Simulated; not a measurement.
# CH5CuN: results and run times by method

CH5CuN (SMILES CN.[Cu+]) has 8 atoms, and is taken here with a charge of +1 and with spin multiplicity 1. A run at the CCSD(T)/def2-TZVPPD level (226 basis functions) took 19 s, on 4 threads of an Intel Xeon 6975P-C (Granite Rapids).

Neighbour distances: C–N 1.49 Å, N–H 1.02 Å, C–H 1.09 Å. No bond of normal length joins Cu and CH5N, which come within 2.89 Å. Single points, computed with an electronic-structure code. Settings: def2-TZVPPD (226 functions). Each one ran with 4 threads of an Intel Xeon 6975P-C (Granite Rapids).
- PBE-D4: 0.95 s; energy −1735.78118 hartree
- r²SCAN-D4: 1.6 s; energy −1736.07032 hartree
- B3LYP-D4: 1.3 s; energy −1736.21493 hartree
- PBE0-D4: 1.3 s; energy −1735.79704 hartree, HOMO–LUMO gap 4.01 eV
- ωB97M-V: 3.3 s; energy −1736.01343 hartree
- CCSD(T) (11 frozen orbitals): 19 s; energy −1734.84324 hartree, correlation energy −0.85779 hartree

At the same numerical settings on the same kind of machine, ωB97M-V took about 2.1 times as long as r²SCAN-D4, and CCSD(T) about 12 times.

The CCSD(T) run was launched with `dft run in.yaml --threads 4 --pin off --events-out ev --progress --plain --max-ram 9574MiB`.

Each time is the wall time of a single run on a host shared with other jobs, which makes it rough. The times of the program are those of a development build of December 2026. Unless noted, its times include a search for a lower state from other starts. The results hold for the settings shown, and need not be converged.
